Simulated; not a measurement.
# How long does r²SCAN take for C4H5AlF3N?

C4H5AlF3N has 14 atoms, and is taken here as neutral and with spin multiplicity 1. A run at the r²SCAN-D4/def2-SVP level (155 basis functions) needed 6.6 s, on 2 threads of an Intel Xeon at 2.5 GHz (Skylake/Cascade Lake). Every run below took under ten seconds.

Neighbour distances include: Al–F 1.65 Å, Al–C 2.02 Å, C–F 1.31 Å, C–N 1.15 Å. No bond of normal length joins C2H3AlFN and C2H2F2, which come within 2.55 Å. Single points, computed with an electronic-structure code. Each run used 2 threads of an Intel Xeon at 2.5 GHz (Skylake/Cascade Lake).

| Method | Basis | Energy (hartree) | HOMO–LUMO gap (eV) | Wall time | Notes |
| --- | --- | --- | --- | --- | --- |
| r²SCAN-D4 | def2-SVP (155 functions) | −751.43645 | 5.04 | 6.6 s | no search from other starts |
| HF | STO-3G (54 functions) | −739.38557 | – | 1.1 s |  |

No cost ratio is given, since the runs differ in settings.

The r²SCAN-D4/def2-SVP run was launched with `dft run input.yaml --threads 2 --pin off --max-ram 5220MiB --events-out events.jsonl --progress --plain --runs-dir runs`.

Times are wall-clock times, each measured once on a shared host, where other jobs can slow it. The program was a development build of December 2026, and later builds may differ in speed. Unless noted, its times include a search for a lower state from other starts. The results hold for the settings shown, and need not be converged.
